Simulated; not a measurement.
What HF and B97 cost for AlSi2H7S

AlSi2H7S (SMILES [SiH3][AlH][S][SiH3]) has 11 atoms, and is taken here as neutral and with spin multiplicity 3, which need not be its ground state. A run at the B97/x2c-TZVPPall level (266 basis functions) took 14 s, on 4 threads of an Arm Neoverse V2. Every run below took under five minutes.

Neighbour distances include: Si–S 2.16 Å, Al–S 2.19 Å, Al–Si 2.47 Å, Si–H 1.39 to 1.53 Å. The geometry need not be a minimum. Single point, computed with an electronic-structure code. Settings: x2c-TZVPPall (266 functions); unrestricted. B97 took 14 s on 4 threads of an Arm Neoverse V2. Result: energy −1226.33759 hartree.

Another geometry was used too. Neighbour distances include: Si–S 1.93 Å, Al–S 2.11 Å, Al–Si 2.43 Å, Si–H 1.37 to 1.75 Å. The geometry need not be a minimum. Single point with forces, run with an electronic-structure code. Settings: aug-pcseg-2 (361 functions); unrestricted. HF took 2.8 min on 4 threads of an Arm Neoverse V2. Result: energy −1221.27457 hartree, dipole 2.28 D.

The B97/x2c-TZVPPall run was launched with:
    dft run in.yaml --threads 4 --pin off --events-out ev --progress --plain --max-ram 10444MiB

Times are wall-clock times, each measured once on a host shared with other jobs, which makes it rough. The program was a development build of December 2026, and later builds may differ in speed. Unless noted, its times include a search for a lower state from other starts. The results hold for the settings shown, and need not be converged.
